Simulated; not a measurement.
# How long does CCSD(T) take for C3H7BS?

C3H7BS has 12 atoms, and is taken here as neutral and with spin multiplicity 1. A run at the CCSD(T)/def2-TZVPP level (264 basis functions) needed 2.8 min, on 4 threads of an Arm Neoverse V1. Every run below took under five minutes.

Neighbour distances include: C–S 1.89 Å, B–S 2.04 Å, C–C 1.33 to 1.47 Å, B–C 1.56 Å. Single points, run with an electronic-structure code. Each one ran with 4 threads of an Arm Neoverse V1.

| Method | Basis | Energy (hartree) | Correlation energy (hartree) | HOMO–LUMO gap (eV) | Dipole (D) | Wall time | Notes |
| --- | --- | --- | --- | --- | --- | --- | --- |
| LDA | def2-TZVPP (264 functions) | −538.82181 | – | 4.57 | – | 1.5 s |  |
| BLYP-D4 | def2-TZVPP (264 functions) | −541.53772 | – | 4.60 | – | 2.4 s |  |
| B97M-V | def2-TZVPP (264 functions) | −541.51297 | – | 5.12 | – | 11 s |  |
| r²SCAN-D4 | def2-TZVPP (264 functions) | −541.48157 | – | 5.03 | 2.08 | 6.0 s | also forces |
| CAM-B3LYP-D4 | def2-TZVPP (264 functions) | −541.52460 | – | 9.11 | – | 3.9 s |  |
| HSE06-D4 | def2-TZVPP (264 functions) | −541.26663 | – | 5.92 | – | 3.7 s |  |
| PBE0-D4 | def2-TZVPP (264 functions) | −541.28379 | – | 6.70 | – | 3.3 s |  |
| PBE-QIDH | def2-TZVPP (264 functions) | −541.16668 | – | – | – | 7.0 s | 9 frozen orbitals |
| MP2 | def2-QZVPP (508 functions) | −540.77155 | −0.84160 | – | – | 28 s | 9 frozen orbitals |
| RPA@PBE | def2-TZVPP (264 functions) | −541.19697 | −1.33737 | – | – | 6.0 s | 9 frozen orbitals |
| CCSD(T) | def2-TZVPP (264 functions) | −540.79134 | −0.87910 | – | – | 2.8 min | 9 frozen orbitals |

With matching settings and hardware, PBE-QIDH/def2-TZVPP took about 4.7 times as long as LDA/def2-TZVPP, RPA@PBE/def2-TZVPP about 4.0 times and CCSD(T)/def2-TZVPP about 110 times. No ratio to LDA/def2-TZVPP is drawn for r²SCAN-D4/def2-TZVPP or MP2/def2-QZVPP, since the runs differ in settings.

The CCSD(T)/def2-TZVPP run was launched with `dft run in.yaml --threads 4 --pin off --events-out ev --progress --plain --max-ram 10444MiB`.

Times are wall-clock times, each measured once on a shared host, where other jobs can slow it. The times of the program are those of a development build of December 2026. Unless noted, its times include a search for a lower state from other starts. Results belong to these settings; their convergence is not shown here.
